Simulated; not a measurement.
# The cost of calculations on C4H13GaN2

C4H13GaN2 has 20 atoms, and is taken here as neutral and with spin multiplicity 1. A run at the CCSD(T)/def2-SVP level (166 basis functions) took 65 s, on 8 threads of an Arm Neoverse V2.

Neighbour distances: Ga–N 1.83 Å, C–N 1.44 Å, Ga–H 1.56 Å, C–H 1.10 to 1.11 Å. Single points, run with an electronic-structure code. Hardware for each run: 8 threads of an Arm Neoverse V2.

| Method | Basis | Energy (hartree) | Dipole (D) | Wall time | Notes |
| --- | --- | --- | --- | --- | --- |
| LDA | def2-TZVPP | −2189.27050 | 0.66 | 2.9 s | also forces |
| PBE-D4 | def2-TZVPP | −2194.07239 | 0.63 | 4.0 s | also forces |
| B97M-V | def2-TZVPP | −2194.32708 | 0.61 | 17 s | also forces |
| r²SCAN-D4 | def2-TZVPP | −2194.54141 | 0.61 | 7.7 s | also forces |
| B3LYP-D4 | def2-TZVPP | −2194.80172 | 0.55 | 9.4 s | also forces |
| PBE0-D4 | def2-TZVPP | −2194.14512 | 0.54 | 9.0 s | also forces |
| ωB97M-V | def2-TZVPP | −2194.46350 | 0.49 | 20 s | also forces |
| PBE-QIDH | def2-TZVPP | −2193.76125 | – | 13 s |  |
| MP2 | def2-TZVPP | −2192.65049 | – | 9.8 s |  |
| CCSD(T) | def2-SVP (166 functions) | −2191.98439 | – | 65 s |  |

At the same numerical settings on the same kind of machine, r²SCAN-D4/def2-TZVPP took about 1.9 times as long as PBE-D4/def2-TZVPP, and ωB97M-V/def2-TZVPP about 5.0 times. No ratio to PBE-D4/def2-TZVPP is drawn for PBE-QIDH/def2-TZVPP, MP2/def2-TZVPP or CCSD(T)/def2-SVP, since the runs differ in settings.

The CCSD(T)/def2-SVP run was launched with `dft run input.yaml --threads 8 --pin off --max-ram 18432MiB --backend cpu --events-out ev --progress --plain --runs-dir out`.

Times are wall-clock times, each measured once on a host shared with other jobs, which makes it rough. The times of the program are those of a development build of December 2026. Unless noted, its times include a search for a lower state from other starts. The results hold for the settings shown, and need not be converged.
